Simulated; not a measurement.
# PtZn3 at 2 levels of theory: results, times and hardware

The system is a crystal of composition PtZn3. A relaxation of cell and atoms at the r²SCAN level (4 atoms, 18×18×18 k mesh) needed 5.4 min, on 1 thread of a virtual AMD Turin (Zen 5). Every run below took under ten minutes.

Starting cell: 4 atoms, space group I4/mmm, edges of 4.786 Å, angles of 134°, 134° and 67.1°, 13.96 Å³ per atom. Relaxations of cell and atoms, computed with an electronic-structure code. Settings: no spin polarisation.

| Method | Basis | k mesh | Relaxed volume (Å³/atom) | Gap (eV) | Wall time | Hardware |
| --- | --- | --- | --- | --- | --- | --- |
| PBE | PAW, 420 eV | 16×16×16 | 14.45 | none | 4.1 min | 1 thread, Arm Neoverse V1 |
| r²SCAN | PAW, 500 eV | 18×18×18 | 13.93 | none | 5.4 min | 1 thread, virtual AMD Turin (Zen 5) |

No ratio is drawn from the two times, since the runs differ in hardware and settings.

The r²SCAN run was launched with `dft run input.yaml --threads 1 --pin off --max-ram 3072MiB --backend cpu --events-out ev --progress --plain --runs-dir out`.

Times are wall-clock times, each measured once on a shared host, where other jobs can slow it. The times of the program are those of a development build of December 2026. Results belong to these settings; their convergence is not shown here.
